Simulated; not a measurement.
# C5H9BSi: results and run times by method

C5H9BSi (SMILES CC1=CC=CB1[SiH3]) has 16 atoms, and is taken here as neutral and with spin multiplicity 1. A run at the r²SCAN-D4/def2-SVP level (147 basis functions) needed 4.8 s, on 2 threads of an Arm Neoverse V1. Every run below took under ten seconds.

Neighbour distances include: B–Si 1.96 Å, C–C 1.34 to 1.49 Å, B–C 1.56 to 1.59 Å, Si–H 1.47 Å. Single points, computed with an electronic-structure code. Each run used 2 threads of an Arm Neoverse V1.
- r²SCAN-D4 (def2-SVP, 147 functions; no search from other starts): 4.8 s; energy −509.79802 hartree, HOMO–LUMO gap 1.63 eV
- HF (STO-3G, 48 functions): 0.37 s; energy −502.17618 hartree

No ratio is drawn from the two times, since the runs differ in settings.

The r²SCAN-D4/def2-SVP run was launched with `dft run input.yaml --threads 2 --pin off --max-ram 5220MiB --events-out events.jsonl --progress --plain --runs-dir runs`.

Times are wall-clock times, each measured once on a host shared with other jobs, which makes it rough. The times of the program are those of a development build of December 2026. Unless noted, its times include a search for a lower state from other starts. The results hold for the settings shown, and need not be converged.
